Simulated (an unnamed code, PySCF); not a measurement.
How long does CCSD(T) take for C5H7F?

C5H7F (SMILES FC1CC=CC1) has 13 atoms, and is taken here as neutral and with spin multiplicity 1. A run at the CCSD(T)/def2-SVP level (119 basis functions) took 16 s in the unnamed code, on 2 threads of an Intel Xeon at 2.7 GHz.

Neighbour distances: C–F 1.38 Å, C–C 1.34 to 1.53 Å, C–H 1.09 to 1.11 Å. Single points, run with the unnamed code. Each run used 2 threads of an Intel Xeon at 2.7 GHz.

Method   Basis                       Energy (hartree)  Correlation energy (hartree)  Wall time  Notes
MP2      def2-TZVPP (284 functions)  −294.01602        −1.06811                      10 s       6 frozen orbitals
CCSD(T)  def2-SVP (119 functions)    −293.55028        −0.93974                      16 s       6 frozen orbitals

No cost ratio is given, since the runs differ in settings.

Another geometry was used too. Neighbour distances: C–F 1.38 Å, C–C 1.32 to 1.54 Å, C–H 1.08 to 1.09 Å. NMR calculation with field gradients and fields on a grid, computed with PySCF 2.14.0 (with in-house routines). Settings: pcSseg-1 (137 functions); density fitting; continuum solvent, acetone; ωB97X-D. Result: mean C shielding 94.4 ppm, mean H shielding 27.60 ppm, HOMO–LUMO gap 11.49 eV.

Neighbour distances: C–F 1.38 Å, C–C 1.32 to 1.54 Å, C–H 1.08 to 1.09 Å. Single point, computed with the unnamed code. Settings: def2-SVP (119 functions); no search from other starts. r²SCAN-D4 took 1.8 s on 2 threads of an Intel Xeon at 2.7 GHz. Result: energy −294.17929 hartree.

The CCSD(T)/def2-SVP run was launched with:
    dft run input.yaml --threads 2 --pin off --max-ram 4350MiB --events-out events.jsonl --progress --plain --runs-dir runs

Each time is the wall time of a single run on a host shared with other jobs, which makes it rough. The times of the unnamed code are those of a development build of December 2026. Unless noted, its times include a search for a lower state from other starts. The results hold for the settings shown, and need not be converged.
